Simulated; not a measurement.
CHKOS at 2 levels of theory: results, times and hardware

CHKOS has 5 atoms, and is taken here as neutral and with spin multiplicity 1. A run at the r²SCAN-D4/def2-SVP level (75 basis functions) needed 2.5 s, on 1 thread of an Arm Neoverse V2. Every run below took under ten seconds.

Neighbour distances: C–S 1.53 Å, C–O 1.16 Å, K–H 1.78 Å. No bond of normal length joins COS and KH, which come within 2.65 Å. Single points, run with an electronic-structure code. Each run used 1 thread of an Arm Neoverse V2.

Method     Basis                    Energy (hartree)  Wall time  Notes
r²SCAN-D4  def2-SVP (75 functions)  −1111.58138       2.5 s      no search from other starts
HF         STO-3G (33 functions)    −1097.95598       0.16 s

No ratio is drawn from the two times, since the runs differ in settings.

The r²SCAN-D4/def2-SVP run was launched with:
    dft run input.yaml --threads 1 --pin off --max-ram 2610MiB --events-out events.jsonl --progress --plain --runs-dir runs

Each time is the wall time of a single run on a host shared with other jobs, which makes it rough. The times of the program are those of a development build of December 2026. Unless noted, its times include a search for a lower state from other starts. Results belong to these settings; their convergence is not shown here.
